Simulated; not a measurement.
# Timings for CH5AlOTe: HF and r²SCAN

CH5AlOTe has 9 atoms, and is taken here as neutral and with spin multiplicity 1. A run at the r²SCAN-D4/def2-SVP level (97 basis functions) needed 1.8 s, on 2 threads of an Intel Xeon 6975P-C (Granite Rapids). Every run below took under ten seconds.

Neighbour distances include: Al–Te 2.80 Å, C–Te 2.23 Å, Al–O 1.65 Å, Al–C 1.90 Å. No bond of normal length joins CH3AlOTe, H and H, which come within 0.81 Å. Single points, run with an electronic-structure code. Each run used 2 threads of an Intel Xeon 6975P-C (Granite Rapids).
- r²SCAN-D4 (def2-SVP, 97 functions; no search from other starts; core potential): 1.8 s; energy −626.53697 hartree, HOMO–LUMO gap 2.16 eV
- HF (STO-3G, 51 functions): 0.44 s; energy −6900.10531 hartree

No ratio is drawn from the two times, since the runs differ in settings.

The r²SCAN-D4/def2-SVP run was launched with `dft run input.yaml --threads 2 --pin off --max-ram 4350MiB --events-out events.jsonl --progress --plain --runs-dir runs`.

Times are wall-clock times, each measured once on a host shared with other jobs, which makes it rough. The program was a development build of December 2026, and later builds may differ in speed. Unless noted, its times include a search for a lower state from other starts. The results hold for the settings shown, and need not be converged.
